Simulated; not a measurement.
# What PBE and B3LYP cost for B3Bi2

B3Bi2 (SMILES [Bi]1[B]2[B]3[Bi][B-]123) has 5 atoms, and is taken here with a charge of −1 and with spin multiplicity 1. A geometry optimisation at the B3LYP-D4/def2-TZVPPD level (223 basis functions) finished in 55 s, on 4 threads of an Arm Neoverse N1. Every run below took under five minutes.

Neighbour distances at the start: B–Bi 2.22 to 2.32 Å, B–B 1.58 to 1.71 Å. Geometry optimisations, run with an electronic-structure code. Settings: core potential.

| Method | Basis | Energy (hartree) | Wall time | Hardware |
| --- | --- | --- | --- | --- |
| PBE-D4 | def2-SVPD (124 functions) | −503.72389 | 7.7 s | 2 threads, virtual AMD Turin (Zen 5) |
| r²SCAN-D4 | def2-TZVPPD (223 functions) | −504.01417 | 70 s | 4 threads, Arm Neoverse N1 |
| HF | def2-SVPD (124 functions) | −501.04008 | 24 s | 2 threads, virtual AMD Turin (Zen 5) |
| B3LYP-D4 | def2-TZVPPD (223 functions) | −504.01574 | 55 s | 4 threads, Arm Neoverse N1 |
| PBE0-D4 | def2-TZVPPD (223 functions) | −503.76404 | 43 s | 4 threads, Intel Xeon Platinum 8259CL (Cascade Lake) |

No ratio to PBE-D4/def2-SVPD is drawn for r²SCAN-D4/def2-TZVPPD, B3LYP-D4/def2-TZVPPD or PBE0-D4/def2-TZVPPD, since the runs differ in hardware and settings.

The B3LYP-D4/def2-TZVPPD run was launched with `dft run input.yaml --threads 4 --pin off --max-ram 10240MiB --backend cpu --events-out ev --progress --plain --runs-dir out`.

Each time is the wall time of a single run on a host shared with other jobs, which makes it rough. The times of the program are those of a development build of December 2026. Unless noted, its times include a search for a lower state from other starts. Results belong to these settings; their convergence is not shown here.
